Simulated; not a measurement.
# The cost of calculations on Ge4H8O4

Ge4H8O4 has 16 atoms, and is taken here as neutral and with spin multiplicity 1. A run at the MP2/def2-SVP level (224 basis functions) needed 12 s, on 4 threads of an Arm Neoverse V1, building on an earlier run. Every run below took under a minute.

Neighbour distances: Ge–O 1.80 Å, Ge–H 1.55 Å. Single points, computed with an electronic-structure code. Settings: no search from other starts. Each one ran with 4 threads of an Arm Neoverse V1.

| Method | Basis | Energy (hartree) | Correlation energy (hartree) | HOMO–LUMO gap (eV) | Wall time | Notes |
| --- | --- | --- | --- | --- | --- | --- |
| PBE-D4 | def2-TZVP (364 functions) | −8612.47277 | – | 6.00 | 11 s | started from an earlier run |
| r²SCAN-D4 | def2-TZVP (364 functions) | −8613.87626 | – | 6.70 | 19 s | started from an earlier run |
| HF | 6-31G (160 functions) | −8604.28717 | – | 15.18 | 4.0 s |  |
| B3LYP-D4 | def2-TZVP (364 functions) | −8614.26033 | – | 7.93 | 26 s | started from an earlier run |
| PBE0-D4 | def2-TZVP (364 functions) | −8612.68575 | – | 8.44 | 28 s | started from an earlier run |
| MP2 | def2-SVP (224 functions) | −8606.12765 | −1.65355 | – | 12 s | 40 frozen orbitals; started from an earlier run |

No ratio to PBE-D4/def2-TZVP is drawn for the higher levels, because of different settings or a start from an earlier run.

The MP2/def2-SVP run was launched with `dft run in.yaml --threads 4 --pin off --events-out ev --progress --plain --max-ram 6963MiB`.

Times are wall-clock times, each measured once on a host shared with other jobs, which makes it rough. The program was a development build of December 2026, and later builds may differ in speed. Results belong to these settings; their convergence is not shown here.
